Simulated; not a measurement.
# What r²SCAN and CCSD(T) cost for B2GeH4Cl2

B2GeH4Cl2 has 9 atoms, and is taken here as neutral and with spin multiplicity 1. A run at the CCSD(T)/def2-SVP level (116 basis functions) needed 17 s, on 2 threads of an Intel Xeon Platinum 8488C (Sapphire Rapids). Every run below took under a minute.

Neighbour distances include: Ge–Cl 2.44 to 2.45 Å, B–Ge 2.20 Å, B–Cl 2.00 Å, B–B 1.98 Å. Single points, computed with an electronic-structure code. Hardware for each run: 2 threads of an Intel Xeon Platinum 8488C (Sapphire Rapids).
- MP2 (def2-TZVPP, 250 functions; 21 frozen orbitals): 13 s; energy −3046.97345 hartree, correlation energy −0.86846 hartree
- CCSD(T) (def2-SVP, 116 functions; 21 frozen orbitals): 17 s; energy −3046.22915 hartree, correlation energy −0.76061 hartree

No cost ratio is given, since the runs differ in settings.

Another geometry was used too. Neighbour distances include: Ge–Cl 2.25 to 2.26 Å, B–Ge 2.38 Å, B–Cl 1.98 to 1.99 Å, B–B 1.89 Å. Single point, run with an electronic-structure code. Settings: def2-SVP (116 functions); no search from other starts. r²SCAN-D4 took 2.0 s on 2 threads of an Intel Xeon Platinum 8488C (Sapphire Rapids). Result: energy −3048.84424 hartree, HOMO–LUMO gap 4.35 eV.

The CCSD(T)/def2-SVP run was launched with `dft run input.yaml --threads 2 --pin off --max-ram 4350MiB --events-out events.jsonl --progress --plain --runs-dir runs`.

Times are wall-clock times, each measured once on a host shared with other jobs, which makes it rough. The program was a development build of December 2026, and later builds may differ in speed. Unless noted, its times include a search for a lower state from other starts. The results hold for the settings shown, and need not be converged.
